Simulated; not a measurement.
# Timings for CH7GeSi: LDA, CCSD(T) and more

CH7GeSi (SMILES [SiH2][CH2][GeH3]) has 10 atoms, and is taken here as neutral and with spin multiplicity 2. A run at the CCSD(T)/def2-TZVPP level (219 basis functions) took 4.5 s, on one NVIDIA H100 GPU and 2 threads of an AMD EPYC 7R13 (Zen 3). Every run below took under a minute.

Neighbour distances include: Ge–C 1.97 Å, Si–C 1.87 Å, Ge–H 1.54 Å, Si–H 1.49 Å. Single points, computed with an electronic-structure code. Settings: unrestricted.

| Method | Basis | Energy (hartree) | Correlation energy (hartree) | Dipole (D) | Wall time | Hardware | Notes |
| --- | --- | --- | --- | --- | --- | --- | --- |
| LDA | def2-TZVPP (219 functions) | −2404.02851 | – | – | 2.2 s | 2 threads, AMD EPYC 7R13 (Zen 3) |  |
| revPBE-D4 | def2-TZVPP (219 functions) | −2408.56697 | – | – | 3.8 s | 2 threads, AMD EPYC 7R13 (Zen 3) |  |
| B97M-V | def2-TZVPP (219 functions) | −2408.31987 | – | – | 15 s | 2 threads, AMD EPYC 7R13 (Zen 3) |  |
| r²SCAN-D4 | def2-TZVPP (219 functions) | −2408.71935 | – | 0.93 | 9.1 s | 2 threads, AMD EPYC 7R13 (Zen 3) | also forces |
| HSE06-D4 | def2-TZVPP (219 functions) | −2408.33742 | – | – | 6.0 s | 2 threads, AMD EPYC 7R13 (Zen 3) |  |
| PBE0-D4 | def2-TZVPP (219 functions) | −2408.34726 | – | – | 5.5 s | 2 threads, AMD EPYC 7R13 (Zen 3) |  |
| r²SCAN0-D4 | def2-TZVPP (219 functions) | −2408.69556 | – | – | 9.0 s | 2 threads, AMD EPYC 7R13 (Zen 3) |  |
| PBE-QIDH | def2-TZVPP (219 functions) | −2407.92320 | – | – | 9.0 s | 2 threads, AMD EPYC 7R13 (Zen 3) | 15 frozen orbitals |
| MP2 | def2-QZVPP (426 functions) | −2407.11215 | −0.83488 | – | 4.3 s | 1 × NVIDIA H100 + 2 threads, AMD EPYC 7R13 (Zen 3) | 15 frozen orbitals |
| RPA@PBE | def2-TZVPP (219 functions) | −2407.14378 | −0.97547 | – | 6.5 s | 2 threads, AMD EPYC 7R13 (Zen 3) | 15 frozen orbitals |
| CCSD(T) | def2-TZVPP (219 functions) | −2406.84134 | −0.61712 | – | 4.5 s | 1 × NVIDIA H100 + 2 threads, AMD EPYC 7R13 (Zen 3) | 15 frozen orbitals |

No ratio to LDA/def2-TZVPP is drawn for the higher levels, because of different hardware or settings or searches for a lower state.

The CCSD(T)/def2-TZVPP run was launched with `dft run in.yaml --threads 2 --pin off --events-out ev --progress --plain --max-ram 22528MiB --backend cuda --devices 0, --max-vram 18GiB`.

Times are wall-clock times, each measured once on a host shared with other jobs, which makes it rough. Other jobs may have used the GPU too. The times of the program are those of a development build of December 2026. Unless noted, its times include a search for a lower state from other starts. Results belong to these settings; their convergence is not shown here.
